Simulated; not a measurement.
# What PBE and B2PLYP cost for Hf2

Hf2 has 2 atoms, and is taken here as neutral and with spin multiplicity 5, which need not be its ground state. A run at the B2PLYP/def2-QZVPP level (162 basis functions) needed 11 s, on one NVIDIA H100 GPU and 2 threads of an AMD EPYC 7R13 (Zen 3).

Neighbour distances: Hf–Hf 2.71 Å. Single points, run with an electronic-structure code. Settings: def2-QZVPP (162 functions); unrestricted; core potential.

| Method | Energy (hartree) | Wall time | Hardware | Notes |
| --- | --- | --- | --- | --- |
| BLYP | −95.76301 | 30 s | 1 × NVIDIA H100 + 2 threads, AMD EPYC 7R13 (Zen 3) |  |
| PBE | −95.83938 | 11 s | 1 × NVIDIA H100 + 2 threads, AMD EPYC 7R13 (Zen 3) |  |
| B97M-V | −95.79185 | 47 s | 1 × NVIDIA H100 + 2 threads, AMD EPYC 7R13 (Zen 3) |  |
| r²SCAN | −95.82528 | 79 s | 1 × NVIDIA H100 + 2 threads, AMD EPYC 7R13 (Zen 3) |  |
| HF | −94.75800 | 81 s | 1 thread, AMD EPYC 7R13 (Zen 3) |  |
| B3LYP | −95.82072 | 12 s | 1 × NVIDIA H100 + 2 threads, AMD EPYC 7R13 (Zen 3) |  |
| PBE0 | −95.75787 | 19 s | 1 × NVIDIA H100 + 2 threads, AMD EPYC 7R13 (Zen 3) |  |
| ωB97M-V | −95.61530 | 16 s | 1 × NVIDIA H100 + 2 threads, AMD EPYC 7R13 (Zen 3) |  |
| B2PLYP | −95.43798 | 11 s | 1 × NVIDIA H100 + 2 threads, AMD EPYC 7R13 (Zen 3) | 8 frozen orbitals |

No ratio to PBE is drawn for the higher levels, because of searches for a lower state. ⟨S²⟩ of the unrestricted determinant reaches 6.95, against 6.00 for a pure spin state.

The B2PLYP run was launched with `dft run in.yaml --threads 2 --pin off --events-out ev --progress --plain --max-ram 24576MiB --backend cuda --devices 0, --max-vram 18GiB`.

Each time is the wall time of a single run on a shared host, where other jobs can slow it. Other jobs may have used the GPU too. The times of the program are those of a development build of December 2026. Unless noted, its times include a search for a lower state from other starts. The results hold for the settings shown, and need not be converged.
